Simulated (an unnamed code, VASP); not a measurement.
# The cost of calculations on W15AlS32

The system is a slab of composition W15AlS32. A run at the HSE06 level (48 atoms, 1×1×1 k mesh) needed 37 s in the unnamed code, on one NVIDIA GB200 GPU and 8 threads of an Arm Neoverse V2.

Cell: 48 atoms, edges of 12.581, 12.581 and 18.000 Å, angles of 90°, 90° and 120°. Single point with forces, populations and analysis of states, run with the unnamed code. Settings: plane waves to 420 eV with PAW; a 1×1×1 k mesh; spin-polarised. HSE06 took 37 s on one NVIDIA GB200 GPU and 8 threads of an Arm Neoverse V2. Result: largest force 0.444 eV/Å.

At one k point in this cell, the results of HSE06 may be off.

The cell is the same as above. Single point with forces, stress and populations, computed with VASP 6.6.1. Settings: plane waves to 400 eV with PAW (Al, S, W_sv); a 1×1×1 k mesh; spin-polarised; PBEsol. Result: largest force 0.161 eV/Å, net moment 0.47 μB.

The HSE06 run was launched with `dft run in.yaml --threads 8 --pin off --max-ram 118750MiB --runs-dir r --events-out ev --progress --plain --backend cuda --devices 0, --max-vram 170GiB`.

Times are wall-clock times, each measured once on a shared host, where other jobs can slow it. Other jobs may have used the GPU too. The times of the unnamed code are those of a development build of December 2026. With spin, its times can include a search for a lower state. The results hold for the settings shown, and need not be converged.
